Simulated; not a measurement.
# CH3Si3: results and run times by method

CH3Si3 has 7 atoms, and is taken here with a charge of −1 and with spin multiplicity 1. A run at the r²SCAN-D4/def2-SVPD level (116 basis functions) took 3.9 s, on 2 threads of an Arm Neoverse N1. Every run below took under ten seconds.

Neighbour distances: Si–Si 2.17 to 2.23 Å, Si–C 1.72 Å, Si–H 1.61 Å, C–H 1.09 Å. No bond of normal length joins CH2Si3 and H, which come within 2.01 Å. Single points, computed with an electronic-structure code. Each one ran with 2 threads of an Arm Neoverse N1.
- r²SCAN-D4 (def2-SVPD, 116 functions; no search from other starts): 3.9 s; energy −907.81921 hartree, HOMO–LUMO gap 1.96 eV
- HF (STO-3G, 35 functions): 0.26 s; energy −895.36247 hartree

No cost ratio is given, since the runs differ in settings.

The r²SCAN-D4/def2-SVPD run was launched with `dft run input.yaml --threads 2 --pin off --max-ram 4350MiB --events-out events.jsonl --progress --plain --runs-dir runs`.

Each time is the wall time of a single run on a shared host, where other jobs can slow it. The times of the program are those of a development build of December 2026. Unless noted, its times include a search for a lower state from other starts. Results belong to these settings; their convergence is not shown here.
